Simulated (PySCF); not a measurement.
# Timings for C6H6Si3: KT3 and B3LYP

C6H6Si3 (SMILES C1#C[SiH2]C#C[SiH2]C#C[SiH2]1) has 15 atoms, and is taken here as neutral and with spin multiplicity 1. An NMR calculation at the B3LYP/pcSseg-1 level (204 basis functions) needed 40 s in PySCF, on 1 thread of an Intel Xeon Platinum 8259CL (Cascade Lake). Every run below took under a minute.

Neighbour distances: Si–C 1.85 Å, C–C 1.21 Å, Si–H 1.47 Å. NMR calculations, run with PySCF 2.14.0 (with in-house routines). Settings: pcSseg-1 (204 functions); density fitting; continuum solvent, methanol. Each run used 1 thread of an Intel Xeon Platinum 8259CL (Cascade Lake).

| Method | Mean C shielding (ppm) | Mean H shielding (ppm) | HOMO–LUMO gap (eV) | Wall time | Notes |
| --- | --- | --- | --- | --- | --- |
| KT3 | 89.8 | 26.70 | 5.18 | 37 s | also field gradients |
| B3LYP | 73.9 | 26.88 | 6.78 | 40 s |  |

No ratio is drawn from the two times, since the runs differ in settings.

Times are wall-clock times, each measured once on a shared host, where other jobs can slow it. The results hold for the settings shown, and need not be converged.
